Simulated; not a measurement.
In7As7H20 at 6 levels of theory: results, times and hardware

In7As7H20 has 34 atoms, and is taken here as neutral and with spin multiplicity 1. A run at the RPA@PBE/def2-SVP level (506 basis functions) took 23 s, on one NVIDIA H100 GPU and 2 threads of an AMD EPYC 7R13 (Zen 3), building on an earlier run. Every run below took under a minute.

Neighbour distances: In–In 3.27 Å, In–As 2.64 to 2.75 Å, In–H 1.73 to 1.99 Å, As–H 1.53 to 1.54 Å. Single points, run with an electronic-structure code. Settings: def2-SVP (506 functions); no search from other starts; core potential; started from an earlier run. Each one ran with one NVIDIA H100 GPU and 2 threads of an AMD EPYC 7R13 (Zen 3).

Method     Energy (hartree)  Correlation energy (hartree)  HOMO–LUMO gap (eV)  Dipole (D)  Wall time  Notes
PBE-D4     −16990.04478      –                             3.43                4.70        13 s       density fitting; also forces
r²SCAN-D4  −16992.86820      –                             3.86                –           9.0 s      density fitting
B3LYP-D4   −16993.22442      –                             4.63                –           11 s       density fitting
PBE0-D4    −16990.53426      –                             5.09                4.97        13 s       density fitting; also forces
MP2        −16976.10952      −2.37102                      –                   –           20 s       91 frozen orbitals
RPA@PBE    −16977.26523      −3.80771                      –                   –           23 s       91 frozen orbitals

No ratio to PBE-D4 is drawn for the higher levels, because of different settings or a start from an earlier run.

The RPA@PBE run was launched with:
    dft run in.yaml --threads 2 --pin off --events-out ev --progress --plain --max-ram 32768MiB --backend cuda --devices 0, --max-vram 18GiB

Times are wall-clock times, each measured once on a shared host, where other jobs can slow it. Other jobs may have used the GPU too. The times of the program are those of a development build of December 2026. The results hold for the settings shown, and need not be converged.
